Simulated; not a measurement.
# Ga15N15Te at 3 levels of theory: results, times and hardware

The system is a supercell of composition Ga15N15Te with a charge of −2 per cell. A run at the HSE06 level (31 atoms, 1×1×1 shifted k mesh) took 17 s, on 8 threads of an AMD EPYC 9R45 (Zen 5), building on an earlier run. Every run below took under a minute.

Cell: 31 atoms, edges of 6.437, 6.437 and 10.487 Å, angles of 90°, 90° and 120°, 12.14 Å³ per atom. Single points with forces, run with an electronic-structure code. Settings: a 1×1×1 shifted k mesh; no spin polarisation. Each run used 8 threads of an AMD EPYC 9R45 (Zen 5).
- PBE (plane waves to 550 eV with PAW (an earlier set)): 1.9 s; gap 2.90 eV, largest force 0.007 eV/Å
- r²SCAN (plane waves to 500 eV with PAW (an earlier set)): 2.6 s; gap 3.29 eV, largest force 0.558 eV/Å
- HSE06 (plane waves to 420 eV with PAW (an earlier set); started from an earlier run; also populations and analysis of states): 17 s; gap 4.20 eV, largest force 0.407 eV/Å

No ratio to PBE is drawn for r²SCAN or HSE06, since the runs differ in settings. At one k point in this cell, the results of HSE06 may be off.

The HSE06 run was launched with `dft run input.yaml --threads 8 --pin off --max-ram 18841MiB --backend cpu --events-out ev --progress --plain --runs-dir out`.

Times are wall-clock times, each measured once on a host shared with other jobs, which makes it rough. The times of the program are those of a development build of December 2026. Gaps lie between the cell's highest filled and lowest empty level on the k mesh. The 1×1×1 mesh is coarse, and a denser one would cost more. Results belong to these settings; their convergence is not shown here.
